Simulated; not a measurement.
# C2H3AlClF: results and run times by method

C2H3AlClF (SMILES C=[C](Cl)[AlH][F]) has 8 atoms, and is taken here as neutral and with spin multiplicity 3, which need not be its ground state. A run at the PBE0-DH/def2-mTZVP level (110 basis functions) finished in 21 s, on 2 threads of an Arm Neoverse V1.

Neighbour distances include: C–Cl 1.67 Å, Al–F 1.72 Å, Al–C 1.92 Å, C–C 1.33 Å. The geometry need not be a minimum. Single point, computed with an electronic-structure code. Settings: def2-SVPD (138 functions); unrestricted. CAM-B3LYP took 12 s on 2 threads of an Arm Neoverse V1. Result: energy −880.00344 hartree.

Another geometry was used too. Neighbour distances include: C–Cl 2.20 Å, Al–F 1.43 Å, Al–C 2.05 Å, C–C 1.08 Å. The geometry need not be a minimum. Single point with forces, run with an electronic-structure code. Settings: def2-mTZVP (110 functions); unrestricted; density fitting. PBE0-DH (13 frozen orbitals) took 21 s on 2 threads of an Arm Neoverse V1. Result: energy −879.74377 hartree.

The PBE0-DH/def2-mTZVP run was launched with `dft run in.yaml --threads 2 --pin off --events-out ev --progress --plain --max-ram 4352MiB`.

Times are wall-clock times, each measured once on a host shared with other jobs, which makes it rough. The times of the program are those of a development build of December 2026. Unless noted, its times include a search for a lower state from other starts. Results belong to these settings; their convergence is not shown here.
